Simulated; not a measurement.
Na2FeO3: results and run times by method

The system is a crystal of composition Na2FeO3. A run at the r²SCAN level (12 atoms, 4×4×4 k mesh) took 73 s, on 2 threads of an Intel Xeon Platinum 8375C (Ice Lake).

Starting cell: 12 atoms, space group Cmc2_1, edges of 6.274, 6.274 and 5.190 Å, angles of 90°, 90° and 59.1°, 14.61 Å³ per atom. Relaxation of cell and atoms, computed with an electronic-structure code. Further output: populations. Settings: plane waves to 420 eV with PAW; a 6×6×6 k mesh; spin-polarised. PBE took 13 min on 4 threads of an AMD EPYC (Zen 3). Result: relaxed volume 14.62 Å³/atom, no gap, net moment 6.60 μB.

Another cell: 12 atoms, space group Cmc2_1, edges of 6.453, 6.453 and 5.100 Å, angles of 90°, 90° and 56.9°, 14.83 Å³ per atom. Single point with forces, stress and populations, run with an electronic-structure code. Settings: plane waves to 500 eV with PAW; a 4×4×4 k mesh; spin-polarised. r²SCAN took 73 s on 2 threads of an Intel Xeon Platinum 8375C (Ice Lake). Result: gap 0.21 eV, pressure −5.6 GPa, net moment 8.00 μB.

The r²SCAN run was launched with:
    dft run input.yaml --threads 2 --pin off --max-ram 5120MiB --backend cpu --events-out ev --progress --plain --runs-dir out

Times are wall-clock times, each measured once on a host shared with other jobs, which makes it rough. The program was a development build of December 2026, and later builds may differ in speed. With spin, its times can include a search for a lower state. Gaps are read on the k mesh, which can miss the band edges. Some runs may not have reached the lowest state. The results hold for the settings shown, and need not be converged.
